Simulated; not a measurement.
# Timings for GeH4Br: PBE, CCSD(T) and more

GeH4Br has 6 atoms, and is taken here as neutral and with spin multiplicity 2. A run at the CCSD(T)/def2-TZVPP level (152 basis functions) finished in 92 s, on 4 threads of an Arm Neoverse V1. Every run below took under five minutes.

Neighbour distances: Ge–Br 2.31 Å, Ge–H 1.53 Å. No bond of normal length joins GeH3Br and H, which come within 3.54 Å. The geometry need not be a minimum. Single points, computed with an electronic-structure code. Settings: unrestricted. Each run used 4 threads of an Arm Neoverse V1.

| Method | Basis | Energy (hartree) | Correlation energy (hartree) | Wall time | Notes |
| --- | --- | --- | --- | --- | --- |
| BLYP-D4 | def2-TZVPP (152 functions) | −4653.56955 | – | 1.6 s |  |
| PBE-D4 | def2-TZVPP (152 functions) | −4652.78500 | – | 1.9 s |  |
| B97M-V | def2-TZVPP (152 functions) | −4652.64559 | – | 12 s |  |
| r²SCAN-D4 | def2-TZVPP (152 functions) | −4653.46887 | – | 3.9 s |  |
| HF | STO-3G (40 functions) | −4598.68377 | – | 0.20 s |  |
| B3LYP-D4 | def2-TZVPP (152 functions) | −4653.58035 | – | 2.5 s |  |
| PBE0-D4 | def2-TZVPP (152 functions) | −4652.93490 | – | 2.6 s |  |
| ωB97M-V | def2-TZVPP (152 functions) | −4653.21518 | – | 9.0 s |  |
| B2PLYP | def2-TZVPP (152 functions) | −4652.73628 | – | 3.2 s | 18 frozen orbitals |
| MP2 | def2-QZVPP (298 functions) | −4651.28112 | −1.12088 | 13 s | 18 frozen orbitals |
| RPA@PBE | def2-TZVPP (152 functions) | −4650.88884 | −0.86562 | 2.6 s | 18 frozen orbitals |
| CCSD(T) | def2-TZVPP (152 functions) | −4650.64351 | −0.57531 | 92 s | 18 frozen orbitals |

No ratio to PBE-D4/def2-TZVPP is drawn for the higher levels, because of different settings or searches for a lower state.

The CCSD(T)/def2-TZVPP run was launched with `dft run in.yaml --threads 4 --pin off --events-out ev --progress --plain --max-ram 9574MiB`.

Times are wall-clock times, each measured once on a host shared with other jobs, which makes it rough. The program was a development build of December 2026, and later builds may differ in speed. Unless noted, its times include a search for a lower state from other starts. Results belong to these settings; their convergence is not shown here.
